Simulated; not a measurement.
# CH4FGeSi at 2 levels of theory: results, times and hardware

CH4FGeSi (SMILES C[SiH]=[Ge][F]) has 8 atoms, and is taken here as neutral and with spin multiplicity 2. A run at the r²SCAN-D4/def2-SVP level (98 basis functions) needed 3.9 s, on 2 threads of an Intel Xeon Platinum 8259CL (Cascade Lake). Every run below took under ten seconds.

Neighbour distances include: Ge–Si 2.35 Å, Ge–F 1.85 Å, Si–C 1.91 Å, Si–H 1.48 Å. Single points, run with an electronic-structure code. Settings: unrestricted. Each one ran with 2 threads of an Intel Xeon Platinum 8259CL (Cascade Lake).
- r²SCAN-D4 (def2-SVP, 98 functions; no search from other starts): 3.9 s; energy −2506.27650 hartree
- HF (STO-3G, 41 functions): 1.2 s; energy −2475.04765 hartree

No cost ratio is given, since the runs differ in settings.

The r²SCAN-D4/def2-SVP run was launched with `dft run input.yaml --threads 2 --pin off --max-ram 4350MiB --events-out events.jsonl --progress --plain --runs-dir runs`.

Each time is the wall time of a single run on a shared host, where other jobs can slow it. The times of the program are those of a development build of December 2026. Unless noted, its times include a search for a lower state from other starts. The results hold for the settings shown, and need not be converged.
